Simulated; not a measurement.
# The cost of calculations on C2H9AlSe

C2H9AlSe has 13 atoms, and is taken here with a charge of −1 and with spin multiplicity 2. A run at the PBE0/def2-TZVPD level (255 basis functions) finished in 19 s, on 2 threads of an Arm Neoverse V1. Every run below took under a minute.

Neighbour distances include: Al–Se 2.71 Å, Al–C 1.97 Å, Se–H 1.47 Å, Al–H 1.60 Å. Single points, computed with an electronic-structure code. Settings: unrestricted; no search from other starts. Each run used 4 threads of an Arm Neoverse V1.

| Method | Basis | Energy (hartree) | Wall time | Notes |
| --- | --- | --- | --- | --- |
| PBEsol | cc-pVTZ (263 functions) | −2722.55558 | 40 s |  |
| B2PLYP | 6-31G* (96 functions) | −2724.59633 | 10 s | 16 frozen orbitals; also forces |

No ratio is drawn from the two times, since the runs differ in settings.

Another geometry was used too. Neighbour distances include: Al–Se 2.72 Å, Al–C 1.97 Å, Se–H 1.47 Å, Al–H 1.61 Å. Single point, run with an electronic-structure code. Settings: def2-TZVPD (255 functions); unrestricted; no search from other starts. PBE0 took 19 s on 2 threads of an Arm Neoverse V1. Result: energy −2725.13884 hartree.

The PBE0/def2-TZVPD run was launched with `dft run input.yaml --threads 2 --pin off --max-ram 5220MiB --events-out events.jsonl --progress --plain --runs-dir runs`.

Each time is the wall time of a single run on a shared host, where other jobs can slow it. The times of the program are those of a development build of December 2026. The results hold for the settings shown, and need not be converged.
